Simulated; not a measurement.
# CH3FSeSn: results and run times by method

CH3FSeSn (SMILES [CH3][Sn]([F])=[Se]) has 7 atoms, and is taken here as neutral and with spin multiplicity 1. A run at the CCSD(T)/def2-SVP level (101 basis functions) took 11 s, on 2 threads of an Arm Neoverse V2. Every run below took under a minute.

Neighbour distances: Sn–Se 2.35 Å, Sn–F 1.96 Å, Sn–C 2.16 Å, C–H 1.10 Å. Single points, computed with an electronic-structure code. Settings: core potential. Each one ran with 2 threads of an Arm Neoverse V2.

| Method | Basis | Energy (hartree) | Correlation energy (hartree) | HOMO–LUMO gap (eV) | Dipole (D) | Wall time | Notes |
| --- | --- | --- | --- | --- | --- | --- | --- |
| PBE0 | def2-TZVPD (217 functions) | −2755.30736 | – | 4.42 | 4.31 | 7.5 s | also forces |
| MP2 | def2-TZVPP (202 functions) | −2753.37141 | −1.00778 | – | – | 4.5 s | 15 frozen orbitals |
| CCSD(T) | def2-SVP (101 functions) | −2752.58624 | −0.70765 | – | – | 11 s | 15 frozen orbitals |

No ratio to PBE0/def2-TZVPD is drawn for MP2/def2-TZVPP or CCSD(T)/def2-SVP, since the runs differ in settings.

Another geometry was used too. Neighbour distances: Sn–Se 2.38 Å, Sn–F 2.02 Å, Sn–C 2.27 Å, C–H 1.08 to 1.09 Å. Single point, computed with an electronic-structure code. Settings: def2-SVP (101 functions); no search from other starts; core potential. r²SCAN-D4 took 1.5 s on 2 threads of an Arm Neoverse V2. Result: energy −2755.25237 hartree.

The CCSD(T)/def2-SVP run was launched with `dft run input.yaml --threads 2 --pin off --max-ram 4350MiB --events-out events.jsonl --progress --plain --runs-dir runs`.

Each time is the wall time of a single run on a shared host, where other jobs can slow it. The times of the program are those of a development build of December 2026. Unless noted, its times include a search for a lower state from other starts. The results hold for the settings shown, and need not be converged.
